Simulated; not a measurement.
The cost of calculations on C2H6O2

C2H6O2 (SMILES COCO) has 10 atoms, and is taken here as neutral and with spin multiplicity 1. A run at the CCSD(T)/def2-QZVPP level (408 basis functions) needed 31 s, on one NVIDIA H100 GPU and 2 threads of an AMD EPYC 7R13 (Zen 3). Every run below took under a minute.

Neighbour distances: C–O 1.39 to 1.41 Å, O–H 0.96 Å, C–H 1.09 to 1.10 Å. Single points, computed with an electronic-structure code.

Method     Basis                       Energy (hartree)  Correlation energy (hartree)  HOMO–LUMO gap (eV)  Dipole (D)  Wall time  Hardware                                            Notes
PBE-D4     def2-TZVPP (208 functions)  −230.08496        –                             6.61                0.36        2.4 s      2 threads, AMD EPYC 7R13 (Zen 3)                    also forces
r²SCAN-D4  def2-TZVPP (208 functions)  −230.22555        –                             7.72                0.35        4.2 s      2 threads, AMD EPYC 7R13 (Zen 3)                    also forces
B3LYP-D4   def2-TZVPP (208 functions)  −230.36446        –                             8.50                0.33        3.7 s      2 threads, AMD EPYC 7R13 (Zen 3)                    also forces
PBE0-D4    def2-TZVPP (208 functions)  −230.09574        –                             9.13                –           2.7 s      2 threads, AMD EPYC 7R13 (Zen 3)
ωB97M-V    def2-TZVPP (208 functions)  −230.25715        –                             13.00               0.33        9.0 s      2 threads, AMD EPYC 7R13 (Zen 3)                    also forces
B2PLYP     def2-TZVPP (208 functions)  −230.17658        –                             –                   –           6.5 s      2 threads, AMD EPYC 7R13 (Zen 3)                    4 frozen orbitals
CCSD(T)    def2-TZVPP (208 functions)  −229.92102        −0.88737                      –                   –           6.5 s      1 × NVIDIA H100 + 2 threads, AMD EPYC 7R13 (Zen 3)  4 frozen orbitals
CCSD(T)    def2-QZVPP (408 functions)  −229.98834        −0.94367                      –                   –           31 s       1 × NVIDIA H100 + 2 threads, AMD EPYC 7R13 (Zen 3)  4 frozen orbitals

At the same numerical settings on the same kind of machine, r²SCAN-D4/def2-TZVPP took about 1.7 times as long as PBE-D4/def2-TZVPP, and ωB97M-V/def2-TZVPP about 3.8 times. No ratio to PBE-D4/def2-TZVPP is drawn for some of the others, since the runs differ in hardware or settings.

Neighbour distances at the start: C–O 1.40 to 1.42 Å, O–H 0.98 Å, C–H 1.11 to 1.12 Å. Geometry optimisations, computed with an electronic-structure code.

Method     Basis                       Energy (hartree)  Dipole (D)  Wall time  Hardware
PBE-D4     def2-SVP (86 functions)     −229.81041        0.41        4.2 s      4 threads, Arm Neoverse N1
r²SCAN-D4  def2-TZVPP (208 functions)  −230.22574        0.33        21 s       4 threads, Arm Neoverse V2
B3LYP-D4   def2-TZVPP (208 functions)  −230.36471        0.33        16 s       4 threads, Arm Neoverse V2

No ratio to PBE-D4/def2-SVP is drawn for r²SCAN-D4/def2-TZVPP or B3LYP-D4/def2-TZVPP, since the runs differ in hardware and settings.

The CCSD(T)/def2-QZVPP run was launched with:
    dft run in.yaml --threads 2 --pin off --events-out ev --progress --plain --max-ram 32768MiB --backend cuda --devices 0, --max-vram 18GiB

Each time is the wall time of a single run on a host shared with other jobs, which makes it rough. Other jobs may have used the GPU too. The program was a development build of December 2026, and later builds may differ in speed. Unless noted, its times include a search for a lower state from other starts. Results belong to these settings; their convergence is not shown here.
